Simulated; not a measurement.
# What HF and r²SCAN cost for GeSiNHF2

GeSiNHF2 (SMILES F[SiH-][N+]#[Ge][F]) has 6 atoms, and is taken here as neutral and with spin multiplicity 1. A run at the r²SCAN-D4/def2-SVP level (97 basis functions) needed 1.7 s, on 1 thread of an Intel Xeon 6975P-C (Granite Rapids). Every run below took under ten seconds.

Neighbour distances include: Ge–F 1.86 Å, Ge–N 1.82 Å, Si–F 1.61 Å, Si–N 1.61 Å. Single points, computed with an electronic-structure code. Each one ran with 1 thread of an Intel Xeon 6975P-C (Granite Rapids).

| Method | Basis | Energy (hartree) | HOMO–LUMO gap (eV) | Wall time | Notes |
| --- | --- | --- | --- | --- | --- |
| r²SCAN-D4 | def2-SVP (97 functions) | −2620.91369 | 3.93 | 1.7 s | no search from other starts |
| HF | STO-3G (43 functions) | −2587.68507 | – | 0.28 s |  |

No ratio is drawn from the two times, since the runs differ in settings.

The r²SCAN-D4/def2-SVP run was launched with `dft run input.yaml --threads 1 --pin off --max-ram 2610MiB --events-out events.jsonl --progress --plain --runs-dir runs`.

Each time is the wall time of a single run on a host shared with other jobs, which makes it rough. The times of the program are those of a development build of December 2026. Unless noted, its times include a search for a lower state from other starts. The results hold for the settings shown, and need not be converged.
